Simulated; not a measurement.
# How long does CCSD(T) take for C3H3BrN2S?

C3H3BrN2S (SMILES Sn1nccc1Br) has 10 atoms, and is taken here as neutral and with spin multiplicity 1. A run at the CCSD(T)/def2-SVP level (135 basis functions) took 50 s, on 2 threads of an Arm Neoverse V2. Every run below took under a minute.

Neighbour distances include: C–Br 1.87 Å, N–S 1.72 Å, N–N 1.35 Å, C–N 1.32 to 1.38 Å. Single points, computed with an electronic-structure code. Each run used 2 threads of an Arm Neoverse V2.

| Method | Basis | Energy (hartree) | Correlation energy (hartree) | Wall time | Notes |
| --- | --- | --- | --- | --- | --- |
| MP2 | def2-TZVPP (287 functions) | −3195.55058 | −1.32989 | 17 s | 19 frozen orbitals |
| CCSD(T) | def2-SVP (135 functions) | −3194.66384 | −1.15297 | 50 s | 19 frozen orbitals |

No ratio is drawn from the two times, since the runs differ in settings.

Another geometry was used too. Neighbour distances include: C–Br 1.87 Å, N–S 1.71 Å, N–N 1.33 Å, C–N 1.32 to 1.35 Å. Single point, computed with an electronic-structure code. Settings: def2-SVP (135 functions); no search from other starts. r²SCAN-D4 took 3.3 s on 2 threads of an Arm Neoverse V2. Result: energy −3197.15941 hartree, HOMO–LUMO gap 4.33 eV.

The CCSD(T)/def2-SVP run was launched with `dft run input.yaml --threads 2 --pin off --max-ram 5220MiB --events-out events.jsonl --progress --plain --runs-dir runs`.

Each time is the wall time of a single run on a host shared with other jobs, which makes it rough. The program was a development build of December 2026, and later builds may differ in speed. Unless noted, its times include a search for a lower state from other starts. Results belong to these settings; their convergence is not shown here.
